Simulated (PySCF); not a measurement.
Timings for C12H20: CAM-B3LYP and PBE0

C12H20 (SMILES CCC12CC3CC(CC(C3)C1)C2) has 32 atoms, and is taken here as neutral and with spin multiplicity 1. An NMR calculation at the PBE0/pcSseg-1 level (304 basis functions) took 76 s in PySCF, on 2 threads of an Intel Xeon Platinum 8488C (Sapphire Rapids).

Neighbour distances: C–C 1.52 to 1.54 Å, C–H 1.10 Å. NMR calculations, run with PySCF 2.14.0 (with in-house routines). Settings: pcSseg-1 (304 functions); density fitting. Each one ran with 2 threads of an Intel Xeon Platinum 8488C (Sapphire Rapids).

Method     Mean C shielding (ppm)  Mean H shielding (ppm)  HOMO–LUMO gap (eV)  Wall time  Notes
CAM-B3LYP  146.8                   30.02                   11.09               80 s
PBE0       149.0                   29.92                   8.85                76 s       also field gradients and fields on a grid

No cost ratio is given, since the runs differ in settings.

Each time is the wall time of a single run on a host shared with other jobs, which makes it rough. Results belong to these settings; their convergence is not shown here.
